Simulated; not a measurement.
# The cost of calculations on Ru2GaSi

The system is a crystal of composition Ru2GaSi. A relaxation of cell and atoms at the r²SCAN level (4 atoms, 14×14×14 k mesh) took 87 s, on 1 thread of an Arm Neoverse V2. Every run below took under five minutes.

Starting cell: 4 atoms, space group Fm-3m, edges of 4.214 Å, angles of 60°, 13.23 Å³ per atom. Relaxations of cell and atoms, computed with an electronic-structure code. Settings: a 14×14×14 k mesh; no spin polarisation.
- PBE (plane waves to 420 eV with PAW): 39 s on 1 thread of an Arm Neoverse V1; relaxed volume 13.20 Å³/atom, no gap
- r²SCAN (plane waves to 500 eV with PAW): 87 s on 1 thread of an Arm Neoverse V2; relaxed volume 12.84 Å³/atom, no gap

No ratio is drawn from the two times, since the runs differ in hardware and settings.

The r²SCAN run was launched with `dft run input.yaml --threads 1 --pin off --max-ram 2560MiB --backend cpu --events-out ev --progress --plain --runs-dir out`.

Times are wall-clock times, each measured once on a shared host, where other jobs can slow it. The program was a development build of December 2026, and later builds may differ in speed. Results belong to these settings; their convergence is not shown here.
